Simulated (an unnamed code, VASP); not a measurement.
# Mg3Zr at 4 levels of theory: results, times and hardware

The system is a crystal of composition Mg3Zr. A run at the r²SCAN level (4 atoms, 8×8×8 k mesh) finished in 6.2 s in the unnamed code, on 2 threads of an Arm Neoverse V2.

Cell: 4 atoms, space group Pm-3m, edges of 4.458 Å, angles of 90°, 22.16 Å³ per atom. Single points with forces, stress and populations, run with the unnamed code. Settings: an 8×8×8 k mesh; no spin polarisation. Hardware for each run: 2 threads of an Arm Neoverse V2.

| Method | Basis | Gap (eV) | Pressure (GPa) | Wall time | Notes |
| --- | --- | --- | --- | --- | --- |
| LDA | PAW, 420 eV | none | −3.4 | 2.0 s |  |
| PBEsol | PAW, 420 eV | none | −1.4 | 2.1 s |  |
| r²SCAN | PAW, 500 eV | none | −0.3 | 6.2 s | also fields on a grid |

No ratio to LDA is drawn for r²SCAN, since the runs differ in settings.

Starting cell: 4 atoms, space group Pm-3m, edges of 4.442 Å, angles of 90°, 21.91 Å³ per atom. Relaxation of cell and atoms, computed with VASP 6.6.1. Settings: plane waves to 660 eV with PAW (Mg, Zr_sv); a 6×6×6 k mesh; no spin polarisation; r²SCAN-D3(BJ) with 1 MPI rank on an AMD EPYC (Zen 5). Result: relaxed volume 21.48 Å³/atom, no gap.

r²SCAN-D3(BJ) includes a first relaxation with PBE.

The r²SCAN run was launched with `dft run input.yaml --threads 2 --pin off --max-ram 2662MiB --backend cpu --events-out ev --progress --plain --runs-dir out`.

Each time is the wall time of a single run on a shared host, where other jobs can slow it. The times of the unnamed code are those of a development build of December 2026. Results belong to these settings; their convergence is not shown here.
